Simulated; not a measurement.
# GeN2H: results and run times by method

GeN2H has 4 atoms, and is taken here with a charge of +1 and with spin multiplicity 3, which need not be its ground state. A run at the CCSD(T)/cc-pVDZ level (60 basis functions) finished in 61 s, on 1 thread of an Arm Neoverse V1.

Neighbour distances: Ge–N 1.79 Å, Ge–H 1.53 Å. Single points, run with an electronic-structure code. Settings: cc-pVDZ (60 functions); unrestricted. Hardware for each run: 1 thread of an Arm Neoverse V1.

| Method | Energy (hartree) | Correlation energy (hartree) | Wall time | Notes |
| --- | --- | --- | --- | --- |
| PBE | −2186.03458 | – | 31 s |  |
| r²SCAN | −2186.41025 | – | 1.9 min |  |
| HF | −2184.33382 | – | 9.0 s |  |
| B3LYP | −2186.51738 | – | 25 s |  |
| PBE0 | −2186.08717 | – | 24 s |  |
| ωB97M-V | −2186.31811 | – | 85 s |  |
| B2PLYP | −2185.95377 | – | 30 s | 16 frozen orbitals |
| RPA@PBE | −2184.80526 | −0.55608 | 44 s | 16 frozen orbitals |
| CCSD(T) | −2184.65915 | −0.32533 | 61 s | 16 frozen orbitals |

No ratio to PBE is drawn for the higher levels, because of searches for a lower state. ⟨S²⟩ of the unrestricted determinant reaches 3.01, against 2.00 for a pure spin state.

The CCSD(T) run was launched with `dft run in.yaml --threads 1 --pin off --events-out ev --progress --plain --max-ram 2393MiB`.

Times are wall-clock times, each measured once on a host shared with other jobs, which makes it rough. The times of the program are those of a development build of December 2026. Unless noted, its times include a search for a lower state from other starts. Results belong to these settings; their convergence is not shown here.
